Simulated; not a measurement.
# TiSiN3H9O4: results and run times by method

TiSiN3H9O4 has 18 atoms, and is taken here as neutral and with spin multiplicity 1. A run at the CCSD(T)/def2-TZVPP level took 47 s, on one NVIDIA H100 GPU and 4 threads of an AMD EPYC 7R13 (Zen 3). Every run below took under a minute.

Neighbour distances include: Ti–Si 3.17 Å, Ti–O 1.78 Å, Ti–N 1.86 to 1.93 Å, Si–O 1.64 to 1.66 Å. Single points, run with an electronic-structure code. Settings: def2-TZVPP. Hardware for each run: one NVIDIA H100 GPU and 4 threads of an AMD EPYC 7R13 (Zen 3).

| Method | Energy (hartree) | Dipole (D) | Wall time | Notes |
| --- | --- | --- | --- | --- |
| PBE-D4 | −1609.29234 | 3.19 | 2.4 s | also forces |
| r²SCAN-D4 | −1609.87984 | 3.25 | 2.4 s | also forces |
| B3LYP-D4 | −1610.22025 | 3.30 | 2.3 s | also forces |
| PBE0-D4 | −1609.32289 | 3.32 | 2.3 s | also forces |
| ωB97M-V | −1609.91925 | 3.30 | 3.6 s | also forces |
| PBE-QIDH | −1609.05363 | – | 2.9 s |  |
| MP2 | −1608.14499 | – | 2.0 s |  |
| CCSD(T) | −1608.26247 | – | 47 s |  |

No ratio to PBE-D4 is drawn for the higher levels, because of different settings or a GPU on a shared host.

Times are wall-clock times, each measured once on a host shared with other jobs, which makes it rough. Other jobs may have used the GPU too. The program was a development build of December 2026, and later builds may differ in speed. Unless noted, its times include a search for a lower state from other starts. The results hold for the settings shown, and need not be converged.
